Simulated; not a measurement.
# How long does CCSD(T) take for VO4?

VO4 has 5 atoms, and is taken here with a charge of −3 and with spin multiplicity 1. A run at the CCSD(T)/def2-TZVPD level (208 basis functions) needed 4.1 min, on 4 threads of an Intel Xeon at 2.5 GHz, building on an earlier run. Every run below took under five minutes.

Neighbour distances: V–O 1.74 Å. Single points, run with an electronic-structure code. Settings: no search from other starts. Hardware for each run: 4 threads of an Intel Xeon at 2.5 GHz.

| Method | Basis | Energy (hartree) | Correlation energy (hartree) | HOMO–LUMO gap (eV) | Wall time | Notes |
| --- | --- | --- | --- | --- | --- | --- |
| LDA | def2-TZVPD (208 functions) | −1240.64576 | – | 0.27 | 5.5 s | started from an earlier run |
| revPBE-D4 | def2-TZVPD (208 functions) | −1244.70050 | – | 0.02 | 58 s | started from an earlier run |
| B97M-V | def2-TZVPD (208 functions) | −1244.51045 | – | 0.30 | 18 s | started from an earlier run |
| r²SCAN-D4 | def2-TZVPD (208 functions) | −1244.68794 | – | 0.44 | 8.5 s | started from an earlier run |
| HF | STO-3G (38 functions) | −1227.44057 | – | 16.52 | 1.9 s |  |
| PBE0-D4 | def2-TZVPD (208 functions) | −1244.27861 | – | 1.58 | 10 s | started from an earlier run |
| r²SCAN0-D4 | def2-TZVPD (208 functions) | −1244.53457 | – | 1.87 | 11 s | started from an earlier run |
| ωB97M-V | def2-TZVPD (208 functions) | −1244.65895 | – | 4.20 | 23 s | started from an earlier run |
| RPA@PBE | def2-TZVPD (208 functions) | −1244.14605 | −2.30110 | – | 15 s | 9 frozen orbitals; started from an earlier run |
| CCSD(T) | def2-TZVPD (208 functions) | −1243.62380 | −1.63349 | – | 4.1 min | 9 frozen orbitals; started from an earlier run |

No ratio to LDA/def2-TZVPD is drawn for the higher levels, because of a start from an earlier run. The highest filled level lies above zero in at least one run, where the extra charge is then held only by the finite basis.

Neighbour distances at the start: V–O 1.76 Å. Geometry optimisations, run with an electronic-structure code.

| Method | Basis | Energy (hartree) | Wall time | Hardware | Notes |
| --- | --- | --- | --- | --- | --- |
| LDA | def2-SVPD (126 functions) | −1240.18114 | 32 s | 2 threads, AMD EPYC 7R43 (Zen 3) |  |
| r²SCAN-D4 | def2-TZVPPD (227 functions) | −1244.69148 | 49 s | 4 threads, Intel Xeon 6975P-C (Granite Rapids) |  |
| B3LYP-D4 | def2-TZVPPD (227 functions) | −1244.86483 | 47 s | 4 threads, Intel Xeon 6975P-C (Granite Rapids) |  |
| B2PLYP | def2-TZVPPD (227 functions) | −1244.52576 | 4.4 min | 4 threads, Intel Xeon at 2.5 GHz (Skylake/Cascade Lake) | 9 frozen orbitals |

No ratio to LDA/def2-SVPD is drawn for r²SCAN-D4/def2-TZVPPD, B3LYP-D4/def2-TZVPPD or B2PLYP/def2-TZVPPD, since the runs differ in hardware and settings.

The CCSD(T)/def2-TZVPD run was launched with `dft run in.yaml --threads 4 --pin off --events-out ev --progress --plain --max-ram 3916MiB`.

Each time is the wall time of a single run on a shared host, where other jobs can slow it. The program was a development build of December 2026, and later builds may differ in speed. Unless noted, its times include a search for a lower state from other starts. The results hold for the settings shown, and need not be converged.
